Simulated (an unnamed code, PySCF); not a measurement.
# C4H3N3O: results and run times by method

C4H3N3O (SMILES O=Cc1ncncn1) has 11 atoms, and is taken here as neutral and with spin multiplicity 1. A run at the CCSD(T)/def2-SVP level (127 basis functions) took 19 s in the unnamed code, on 2 threads of an Intel Xeon Platinum 8559C (Emerald Rapids).

Neighbour distances: C–O 1.20 Å, C–N 1.33 to 1.34 Å, C–C 1.51 Å, C–H 1.10 to 1.12 Å. Single points, computed with the unnamed code. Hardware for each run: 2 threads of an Intel Xeon Platinum 8559C (Emerald Rapids).

| Method | Basis | Energy (hartree) | Correlation energy (hartree) | HOMO–LUMO gap (eV) | Dipole (D) | Wall time | Notes |
| --- | --- | --- | --- | --- | --- | --- | --- |
| PBE0 | def2-SVPD (187 functions) | −392.97149 | – | 5.00 | 2.64 | 8.4 s | also forces |
| MP2 | def2-TZVPP (290 functions) | −392.97320 | −1.41473 | – | – | 9.6 s | 8 frozen orbitals |
| CCSD(T) | def2-SVP (127 functions) | −392.33470 | −1.22914 | – | – | 19 s | 8 frozen orbitals |

No ratio to PBE0/def2-SVPD is drawn for MP2/def2-TZVPP or CCSD(T)/def2-SVP, since the runs differ in settings.

Another geometry was used too. Neighbour distances: C–O 1.20 Å, C–N 1.32 to 1.33 Å, C–C 1.50 Å, C–H 1.08 to 1.11 Å. NMR calculations with field gradients, run with PySCF 2.14.0 (with in-house routines). Settings: density fitting. Hardware for each run: 1 thread of an Arm Neoverse V2.

| Method | Basis | Mean C shielding (ppm) | Mean H shielding (ppm) | HOMO–LUMO gap (eV) | Notes |
| --- | --- | --- | --- | --- | --- |
| BLYP | ANO-RCC-VDZP (127 functions) | 10.2 | 21.52 | 2.51 | also a triplet excitation |
| PBE0 | pcSseg-1 (151 functions) | 7.4 | 21.67 | 5.01 |  |

Another geometry was used too. Neighbour distances: C–O 1.19 Å, C–N 1.32 to 1.33 Å, C–C 1.50 Å, C–H 1.08 to 1.11 Å. Single point, computed with the unnamed code. Settings: def2-SVP (127 functions); no search from other starts. r²SCAN-D4 took 1.2 s on 2 threads of an Intel Xeon Platinum 8559C (Emerald Rapids). Result: energy −393.17297 hartree.

The CCSD(T)/def2-SVP run was launched with `dft run input.yaml --threads 2 --pin off --max-ram 4350MiB --events-out events.jsonl --progress --plain --runs-dir runs`.

Each time is the wall time of a single run on a host shared with other jobs, which makes it rough. The times of the unnamed code are those of a development build of December 2026. Unless noted, its times include a search for a lower state from other starts. The results hold for the settings shown, and need not be converged.
